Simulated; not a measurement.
# C2Cl2N2O2Zr at 11 levels of theory: results, times and hardware

C2Cl2N2O2Zr (SMILES O=C=[N][Zr]([Cl])([Cl])[N]=C=O) has 9 atoms, and is taken here as neutral and with spin multiplicity 1. A run at the CCSD(T)/def2-TZVPP level (326 basis functions) finished in 14 s, on one NVIDIA H100 GPU and 2 threads of an AMD EPYC 7R13 (Zen 3).

Neighbour distances: Zr–Cl 2.33 Å, Zr–N 2.01 Å, C–O 1.16 Å, C–N 1.21 Å. Single points, run with an electronic-structure code. Settings: core potential. Each run used one NVIDIA H100 GPU and 2 threads of an AMD EPYC 7R13 (Zen 3).

| Method | Basis | Energy (hartree) | Correlation energy (hartree) | HOMO–LUMO gap (eV) | Dipole (D) | Wall time | Notes |
| --- | --- | --- | --- | --- | --- | --- | --- |
| LDA | def2-TZVPP (326 functions) | −1298.41817 | – | 4.44 | – | 2.3 s |  |
| BLYP-D4 | def2-TZVPP (326 functions) | −1304.04941 | – | 4.46 | – | 3.5 s |  |
| B97M-V | def2-TZVPP (326 functions) | −1303.82421 | – | 5.02 | – | 5.5 s |  |
| r²SCAN-D4 | def2-TZVPP (326 functions) | −1303.90634 | – | 4.91 | 0.12 | 3.4 s | also forces |
| HSE06-D4 | def2-TZVPP (326 functions) | −1303.38877 | – | 5.80 | – | 2.8 s |  |
| PBE0-D4 | def2-TZVPP (326 functions) | −1303.42039 | – | 6.56 | – | 4.8 s |  |
| ωB97X-V | def2-TZVPP (326 functions) | −1303.81309 | – | 10.94 | – | 6.0 s |  |
| PBE-QIDH | def2-TZVPP (326 functions) | −1303.12922 | – | – | – | 3.6 s | 16 frozen orbitals |
| MP2 | def2-QZVPP (563 functions) | −1302.43804 | −2.00555 | – | – | 6.0 s | 16 frozen orbitals |
| RPA@PBE | def2-TZVPP (326 functions) | −1303.04324 | −2.78628 | – | – | 3.6 s | 16 frozen orbitals |
| CCSD(T) | def2-TZVPP (326 functions) | −1302.32409 | −1.93494 | – | – | 14 s | 16 frozen orbitals |

No ratio to LDA/def2-TZVPP is drawn for the higher levels, because of different settings or a GPU on a shared host.

The CCSD(T)/def2-TZVPP run was launched with `dft run in.yaml --threads 2 --pin off --events-out ev --progress --plain --max-ram 32768MiB --backend cuda --devices 0, --max-vram 18GiB`.

Each time is the wall time of a single run on a host shared with other jobs, which makes it rough. Other jobs may have used the GPU too. The times of the program are those of a development build of December 2026. Unless noted, its times include a search for a lower state from other starts. Results belong to these settings; their convergence is not shown here.
